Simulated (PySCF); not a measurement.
# How long does CCSDT take for BH5S?

BH5S (SMILES [BH3-][SH2+]) has 7 atoms, and is taken here as neutral and with spin multiplicity 3, which need not be its ground state. A run at the CCSDT/STO-3G level (19 basis functions) needed 2.4 s in PySCF, on 1 thread of an Arm Neoverse V2. Every run below took under ten seconds.

Neighbour distances: B–S 1.98 Å, S–H 1.35 Å, B–H 1.20 to 1.21 Å. Single points, computed with PySCF 2.14.0. Settings: STO-3G (19 functions); unrestricted. Each run used 1 thread of an Arm Neoverse V2.

| Method | Energy (hartree) | Correlation energy (hartree) | Dipole (D) | Wall time | Notes |
| --- | --- | --- | --- | --- | --- |
| PBE | −420.72187 | – | 2.51 | 6.3 s |  |
| SVWN5 | −419.20604 | – | 2.30 | 4.5 s |  |
| r²SCAN | −420.92033 | – | 2.76 | 9.3 s |  |
| B3LYP | −420.96872 | – | 2.91 | 5.4 s |  |
| M06-2X | −420.94791 | – | 3.23 | 8.1 s |  |
| PBE0 | −420.78122 | – | 2.99 | 5.1 s |  |
| B2PLYP | −420.71294 | – | – | 5.1 s | 6 frozen orbitals |
| MP2 | −420.13172 | −0.06486 | – | 0.64 s | 6 frozen orbitals |
| CISD | −420.16147 | −0.09461 | – | 0.68 s | 6 frozen orbitals |
| CCSD(T) | −420.16781 | −0.10095 | – | 0.76 s | 6 frozen orbitals |
| CCSDT | −420.16831 | −0.10145 | – | 2.4 s | 6 frozen orbitals |

With matching settings and hardware, r²SCAN took about 1.5 times as long as PBE, PBE0 about 0.81 times and B2PLYP about 0.81 times. A ratio under one can come from fewer iterations or a quieter host. No ratio to PBE is drawn for some of the others, because of a very short run. CCSDT lies 0.50 millihartree below CCSD(T).

The CCSDT run was launched with `OMP_NUM_THREADS=1 python input.py`.

Times are wall-clock times, each measured once on a host shared with other jobs, which makes it rough. Results belong to these settings; their convergence is not shown here.
